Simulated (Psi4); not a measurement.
# SiH4Te at 4 levels of theory: results, times and hardware

SiH4Te has 6 atoms, and is taken here with a charge of +1 and with spin multiplicity 2. A run at the MP3/def2-TZVP level (111 basis functions) needed 32 s in Psi4, on 1 thread of an Intel Xeon Platinum 8375C (Ice Lake). Every run below took under five minutes.

Neighbour distances: Si–Te 2.49 Å, Te–H 1.66 Å, Si–H 1.48 Å. Single points, computed with Psi4 1.11. Settings: def2-TZVP (111 functions); unrestricted; core potential.

| Method | Energy (hartree) | Correlation energy (hartree) | Wall time | Hardware | Notes |
| --- | --- | --- | --- | --- | --- |
| M06-2X | −559.50959 | – | 61 s | 1 thread, Intel Xeon Platinum 8488C (Sapphire Rapids) |  |
| ωB97X | −559.65712 | – | 37 s | 1 thread, Intel Xeon Platinum 8488C (Sapphire Rapids) |  |
| DSD-PBEP86 | −559.00326 | – | 39 s | 1 thread, Intel Xeon Platinum 8375C (Ice Lake) | 9 frozen orbitals; density fitting for correlation |
| MP3 | −558.54879 | −0.55001 | 32 s | 1 thread, Intel Xeon Platinum 8375C (Ice Lake) | 9 frozen orbitals |

No ratio to M06-2X is drawn for DSD-PBEP86 or MP3, since the runs differ in hardware and settings.

The MP3 run was launched with `psi4 -i h4site.dat -o h4site.out -n 1`.

Times are wall-clock times, each measured once on a host shared with other jobs, which makes it rough. The results hold for the settings shown, and need not be converged.
